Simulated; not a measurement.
# CH3Al2N: results and run times by method

CH3Al2N (SMILES [AlH2][Al]1[CH]=[N]1) has 7 atoms, and is taken here as neutral and with spin multiplicity 1. A run at the CCSD(T)/def2-TZVPP level (188 basis functions) took 38 s, on 2 threads of an Arm Neoverse V1.

Neighbour distances include: Al–Al 2.52 Å, Al–N 1.88 Å, Al–C 1.87 Å, C–N 1.27 Å. Single points, run with an electronic-structure code. Settings: def2-TZVPP (188 functions). Hardware for each run: 2 threads of an Arm Neoverse V1.

| Method | Energy (hartree) | Correlation energy (hartree) | HOMO–LUMO gap (eV) | Wall time | Notes |
| --- | --- | --- | --- | --- | --- |
| PBE-D4 | −579.11015 | – | – | 2.7 s |  |
| r²SCAN-D4 | −579.38323 | – | – | 5.0 s |  |
| B3LYP-D4 | −579.54617 | – | – | 2.8 s |  |
| PBE0-D4 | −579.15115 | – | 2.89 | 2.9 s |  |
| ωB97M-V | −579.41740 | – | – | 11 s |  |
| CCSD(T) | −578.42151 | −0.55413 | – | 38 s | 12 frozen orbitals |

On like hardware and at like settings, r²SCAN-D4 took about 1.8 times as long as PBE-D4, ωB97M-V about 3.9 times and CCSD(T) about 14 times.

The CCSD(T) run was launched with `dft run in.yaml --threads 2 --pin off --events-out ev --progress --plain --max-ram 4352MiB`.

Times are wall-clock times, each measured once on a shared host, where other jobs can slow it. The program was a development build of December 2026, and later builds may differ in speed. Unless noted, its times include a search for a lower state from other starts. The results hold for the settings shown, and need not be converged.
